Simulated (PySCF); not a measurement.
# How long does B3LYP take for C6H15N2?

C6H15N2 (SMILES CN(C)[CH-]CN(C)C) has 23 atoms, and is taken here with a charge of −1 and with spin multiplicity 1. A run at the B3LYP/ma-def2-SVP level (219 basis functions) took 18 s in PySCF, on 1 thread of an Arm Neoverse V1. Every run below took under a minute.

Neighbour distances: C–N 1.43 to 1.48 Å, C–C 1.49 Å, C–H 1.10 to 1.12 Å. Single points, run with PySCF 2.14.0 (with in-house routines). Settings: ma-def2-SVP (219 functions); density fitting. Each run used 1 thread of an Arm Neoverse V1.

| Method | Energy (hartree) | HOMO–LUMO gap (eV) | Wall time | Notes |
| --- | --- | --- | --- | --- |
| B3LYP | −346.93115 | 3.40 | 18 s | continuum solvent, methanol |
| M06-2X | −346.74060 | 5.07 | 43 s | continuum solvent, acetone |

No ratio is drawn from the two times, since the runs differ in settings.

Each time is the wall time of a single run on a shared host, where other jobs can slow it. Results belong to these settings; their convergence is not shown here.
